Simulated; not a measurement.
The cost of calculations on Cu2N4H8

Cu2N4H8 has 14 atoms, and is taken here as neutral and with spin multiplicity 1. A run at the MP2/def2-TZVP level (262 basis functions) took 25 s, on 4 threads of an Intel Xeon at 2.8 GHz, building on an earlier run. Every run below took under a minute.

Neighbour distances: Cu–Cu 3.11 Å, Cu–N 1.81 to 2.03 Å, N–H 1.03 to 1.04 Å. Single points, run with an electronic-structure code. Settings: no search from other starts. Hardware for each run: 4 threads of an Intel Xeon at 2.8 GHz.

Method     Basis                      Energy (hartree)  Correlation energy (hartree)  HOMO–LUMO gap (eV)  Wall time  Notes
PBE-D4     def2-TZVP (262 functions)  −3504.26123       –                             0.15                3.3 s      started from an earlier run
revPBE-D4  def2-TZVP (262 functions)  −3504.76326       –                             0.16                3.1 s      started from an earlier run
r²SCAN-D4  def2-TZVP (262 functions)  −3504.85179       –                             0.17                5.5 s      started from an earlier run
HF         STO-3G (64 functions)      −3460.27543       –                             4.75                1.5 s
PBE0-D4    def2-TZVP (262 functions)  −3504.20198       –                             1.24                8.5 s      started from an earlier run
PBE-QIDH   def2-TZVP (262 functions)  −3503.61331       –                             –                   12 s       22 frozen orbitals; started from an earlier run
MP2        def2-TZVP (262 functions)  −3502.09502       −1.89794                      –                   25 s       22 frozen orbitals; started from an earlier run

No ratio to PBE-D4/def2-TZVP is drawn for the higher levels, because of a start from an earlier run.

The MP2/def2-TZVP run was launched with:
    dft run in.yaml --threads 4 --pin off --events-out ev --progress --plain --max-ram 4787MiB

Each time is the wall time of a single run on a shared host, where other jobs can slow it. The times of the program are those of a development build of December 2026. The results hold for the settings shown, and need not be converged.
